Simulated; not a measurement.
CH7NO2Si2 at 2 levels of theory: results, times and hardware

CH7NO2Si2 (SMILES N[Si]1(O)C[SiH]1O) has 13 atoms, and is taken here as neutral and with spin multiplicity 1. A geometry optimisation at the PBE0-D4/def2-SVP level (127 basis functions) finished in 1.8 min, on 2 threads of an Arm Neoverse N1.

Neighbour distances at the start include: Si–Si 2.72 Å, Si–O 1.66 to 1.68 Å, Si–N 1.68 Å, Si–C 1.69 to 1.84 Å. Geometry optimisations, computed with an electronic-structure code. Settings: def2-SVP (127 functions).

Method   Energy (hartree)  Dipole (D)  Wall time  Hardware                    Notes
BLYP-D4  −826.14334        1.86        2.8 min    2 threads, AMD EPYC 7571
PBE0-D4  −825.70440        1.82        1.8 min    2 threads, Arm Neoverse N1  no search from other starts

No cost ratio is given, since the runs differ in hardware and settings.

The PBE0-D4 run was launched with:
    dft run input.yaml --threads 2 --pin off --max-ram 3072MiB --backend cpu --events-out ev --progress --plain --runs-dir out

Times are wall-clock times, each measured once on a host shared with other jobs, which makes it rough. The program was a development build of December 2026, and later builds may differ in speed. Unless noted, its times include a search for a lower state from other starts. Results belong to these settings; their convergence is not shown here.
